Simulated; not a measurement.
# What BLYP and B3LYP cost for ZrNH3Cl3F

ZrNH3Cl3F has 9 atoms, and is taken here as neutral and with spin multiplicity 1. A geometry optimisation at the B3LYP-D4/def2-SVP level (128 basis functions) finished in 51 s, on 4 threads of an Intel Xeon Platinum 8259CL (Cascade Lake).

Neighbour distances at the start: Zr–Cl 2.34 to 2.36 Å, Zr–F 1.95 Å, N–H 1.02 to 1.04 Å. No bond of normal length joins ZrCl3F and NH3, which come within 2.13 Å. Geometry optimisation, run with an electronic-structure code. Settings: def2-SVP (128 functions); core potential. B3LYP-D4 took 51 s on 4 threads of an Intel Xeon Platinum 8259CL (Cascade Lake). Result: energy −1583.94168 hartree, dipole 5.95 D.

Neighbour distances at the start: Zr–Cl 2.35 to 2.37 Å, Zr–F 1.95 Å, N–H 1.03 to 1.04 Å. No bond of normal length joins ZrCl3F and NH3, which come within 2.13 Å. Geometry optimisation, run with an electronic-structure code. Settings: def2-SVP (128 functions); core potential. BLYP took 28 s on 4 threads of an Arm Neoverse V2. Result: energy −1583.78893 hartree, dipole 5.71 D.

The B3LYP-D4 run was launched with `dft run input.yaml --threads 4 --pin off --max-ram 5120MiB --backend cpu --events-out ev --progress --plain --runs-dir out`.

Times are wall-clock times, each measured once on a host shared with other jobs, which makes it rough. The program was a development build of December 2026, and later builds may differ in speed. Unless noted, its times include a search for a lower state from other starts. Results belong to these settings; their convergence is not shown here.
